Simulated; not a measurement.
# How long does CCSD(T) take for SnClF2?

SnClF2 (SMILES [F][Sn]([F])[Cl]) has 4 atoms, and is taken here as neutral and with spin multiplicity 2. A run at the CCSD(T)/def2-TZVPP level (154 basis functions) took 66 s, on 4 threads of an Intel Xeon Platinum 8488C (Sapphire Rapids). Every run below took under five minutes.

Neighbour distances: Sn–Cl 2.32 Å, Sn–F 1.91 Å. Single points, run with an electronic-structure code. Settings: unrestricted; core potential. Each one ran with 4 threads of an Intel Xeon Platinum 8488C (Sapphire Rapids).

| Method | Basis | Energy (hartree) | Correlation energy (hartree) | Dipole (D) | Wall time | Notes |
| --- | --- | --- | --- | --- | --- | --- |
| BLYP-D4 | def2-TZVPP (154 functions) | −874.33126 | – | – | 1.1 s |  |
| revPBE-D4 | def2-TZVPP (154 functions) | −874.28586 | – | – | 1.1 s |  |
| B97M-V | def2-TZVPP (154 functions) | −874.19061 | – | – | 3.3 s |  |
| r²SCAN-D4 | def2-TZVPP (154 functions) | −874.35623 | – | 2.69 | 2.4 s | also forces |
| BHLYP-D4 | def2-TZVPP (154 functions) | −874.24078 | – | – | 1.7 s |  |
| HSE06-D4 | def2-TZVPP (154 functions) | −874.03039 | – | – | 1.8 s |  |
| PBE0-D4 | def2-TZVPP (154 functions) | −874.04728 | – | – | 1.6 s |  |
| B2PLYP | def2-TZVPP (154 functions) | −873.94032 | – | – | 2.5 s | 11 frozen orbitals |
| MP2 | def2-QZVPP (266 functions) | −873.21682 | −1.26407 | – | 6.0 s | 11 frozen orbitals |
| RPA@PBE | def2-TZVPP (154 functions) | −873.31523 | −1.46458 | – | 2.8 s | 11 frozen orbitals |
| CCSD(T) | def2-TZVPP (154 functions) | −872.94705 | −1.02082 | – | 66 s | 11 frozen orbitals |

No ratio to BLYP-D4/def2-TZVPP is drawn for the higher levels, because of different settings or searches for a lower state.

The CCSD(T)/def2-TZVPP run was launched with `dft run in.yaml --threads 4 --pin off --events-out ev --progress --plain --max-ram 10444MiB`.

Each time is the wall time of a single run on a shared host, where other jobs can slow it. The times of the program are those of a development build of December 2026. Unless noted, its times include a search for a lower state from other starts. Results belong to these settings; their convergence is not shown here.
